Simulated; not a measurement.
# What PBE and B3LYP cost for GaNH5OCl

GaNH5OCl has 9 atoms, and is taken here as neutral and with spin multiplicity 1. A geometry optimisation at the B3LYP/def2-SVP level (103 basis functions) took 62 s, on 2 threads of an Arm Neoverse V1. Every run below took under five minutes.

Neighbour distances at the start include: Ga–Cl 2.16 Å, Ga–O 1.80 Å, Ga–H 1.55 Å, O–H 0.97 Å. No bond of normal length joins GaH2OCl and NH3, which come within 2.22 Å. Geometry optimisation, run with an electronic-structure code. Settings: def2-SVP (103 functions). B3LYP took 62 s on 2 threads of an Arm Neoverse V1. Result: energy −2517.72477 hartree, dipole 4.48 D.

Neighbour distances at the start include: Ga–Cl 2.22 Å, Ga–O 1.81 Å, Ga–H 1.56 Å, O–H 0.98 Å. No bond of normal length joins GaH2OCl and NH3, which come within 2.57 Å. Geometry optimisation, run with an electronic-structure code. Settings: def2-SVP (103 functions). PBE took 41 s on 2 threads of an Intel Xeon Platinum 8259CL (Cascade Lake). Result: energy −2517.02343 hartree, dipole 4.40 D.

The B3LYP run was launched with `dft run input.yaml --threads 2 --pin off --max-ram 3072MiB --backend cpu --events-out ev --progress --plain --runs-dir out`.

Each time is the wall time of a single run on a host shared with other jobs, which makes it rough. The times of the program are those of a development build of December 2026. Unless noted, its times include a search for a lower state from other starts. Results belong to these settings; their convergence is not shown here.
